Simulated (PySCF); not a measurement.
# C2H7FSi2 at 5 levels of theory: results, times and hardware

C2H7FSi2 (SMILES FC1C[SiH2][SiH2]1) has 12 atoms, and is taken here as neutral and with spin multiplicity 1. An NMR calculation at the B3LYP/pcSseg-2 level (292 basis functions) finished in 70 s in PySCF, on 1 thread of an Intel Xeon at 2.7 GHz. Every run below took under five minutes.

Neighbour distances include: Si–Si 2.34 Å, Si–C 1.92 to 1.93 Å, C–F 1.38 Å, C–C 1.53 Å. NMR calculations, computed with PySCF 2.14.0 (with in-house routines). Settings: pcSseg-2 (292 functions); density fitting. Each one ran with 1 thread of an Intel Xeon at 2.7 GHz.
- KT3: 70 s; mean C shielding 124.2 ppm, mean H shielding 27.64 ppm, HOMO–LUMO gap 5.49 eV
- PBE: 63 s; mean C shielding 120.7 ppm, mean H shielding 27.36 ppm, HOMO–LUMO gap 5.41 eV
- B3LYP: 70 s; mean C shielding 121.8 ppm, mean H shielding 27.74 ppm, HOMO–LUMO gap 6.98 eV
- BHandHLYP: 75 s; mean C shielding 130.5 ppm, mean H shielding 27.93 ppm, HOMO–LUMO gap 9.20 eV
- PBE0: 72 s; mean C shielding 128.8 ppm, mean H shielding 27.55 ppm, HOMO–LUMO gap 7.38 eV

At the same numerical settings on the same kind of machine, PBE0 took about 1.1 times as long as PBE.

Each time is the wall time of a single run on a host shared with other jobs, which makes it rough. The results hold for the settings shown, and need not be converged.
